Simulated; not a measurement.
# How long does r²SCAN take for Ti2SbP?

The system is a crystal of composition Ti2SbP. A relaxation of cell and atoms at the r²SCAN level (8 atoms, 12×12×4 k mesh) took 3.3 min, on 1 thread of an Arm Neoverse V2. Every run below took under five minutes.

Starting cell: 8 atoms, space group P6_3/mmc, edges of 3.637, 3.637 and 12.593 Å, angles of 90°, 90° and 120°, 18.03 Å³ per atom. Relaxations of cell and atoms, run with an electronic-structure code. Settings: a 12×12×4 k mesh; no spin polarisation.

| Method | Basis | Relaxed volume (Å³/atom) | Gap (eV) | Wall time | Hardware | Notes |
| --- | --- | --- | --- | --- | --- | --- |
| PBE | PAW, 420 eV | 18.13 | none | 2.9 min | 1 thread, Intel Xeon Platinum 8375C (Ice Lake) | also fields on a grid |
| r²SCAN | PAW, 500 eV | 18.02 | none | 3.3 min | 1 thread, Arm Neoverse V2 |  |

No cost ratio is given, since the runs differ in hardware and settings.

The r²SCAN run was launched with `dft run input.yaml --threads 1 --pin off --max-ram 2560MiB --backend cpu --events-out ev --progress --plain --runs-dir out`.

Times are wall-clock times, each measured once on a shared host, where other jobs can slow it. The program was a development build of December 2026, and later builds may differ in speed. The results hold for the settings shown, and need not be converged.
